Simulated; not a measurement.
# C4H8GeN2 at 3 levels of theory: results, times and hardware

C4H8GeN2 (SMILES Cc1cnc[n]1[GeH3]) has 15 atoms, and is taken here as neutral and with spin multiplicity 1. A run at the CCSD(T)/def2-SVP level (156 basis functions) finished in 1.9 min, on 2 threads of an Arm Neoverse V2.

Neighbour distances include: Ge–N 1.88 Å, C–N 1.31 to 1.39 Å, C–C 1.38 to 1.49 Å, Ge–H 1.53 to 1.54 Å. Single points, run with an electronic-structure code. Each one ran with 2 threads of an Arm Neoverse V2.

| Method | Basis | Energy (hartree) | Correlation energy (hartree) | Wall time | Notes |
| --- | --- | --- | --- | --- | --- |
| MP2 | def2-TZVPP (346 functions) | −2341.80502 | −1.31621 | 25 s | 15 frozen orbitals |
| CCSD(T) | def2-SVP (156 functions) | −2341.11314 | −1.18225 | 1.9 min | 15 frozen orbitals |

No ratio is drawn from the two times, since the runs differ in settings.

Another geometry was used too. Neighbour distances include: Ge–N 1.84 Å, C–N 1.30 to 1.38 Å, C–C 1.36 to 1.49 Å, Ge–H 1.49 to 1.50 Å. Single point, computed with an electronic-structure code. Settings: def2-SVP (156 functions); no search from other starts. r²SCAN-D4 took 5.1 s on 2 threads of an Arm Neoverse V2. Result: energy −2343.13055 hartree, HOMO–LUMO gap 5.31 eV.

The CCSD(T)/def2-SVP run was launched with `dft run input.yaml --threads 2 --pin off --max-ram 5220MiB --events-out events.jsonl --progress --plain --runs-dir runs`.

Times are wall-clock times, each measured once on a host shared with other jobs, which makes it rough. The program was a development build of December 2026, and later builds may differ in speed. Unless noted, its times include a search for a lower state from other starts. Results belong to these settings; their convergence is not shown here.
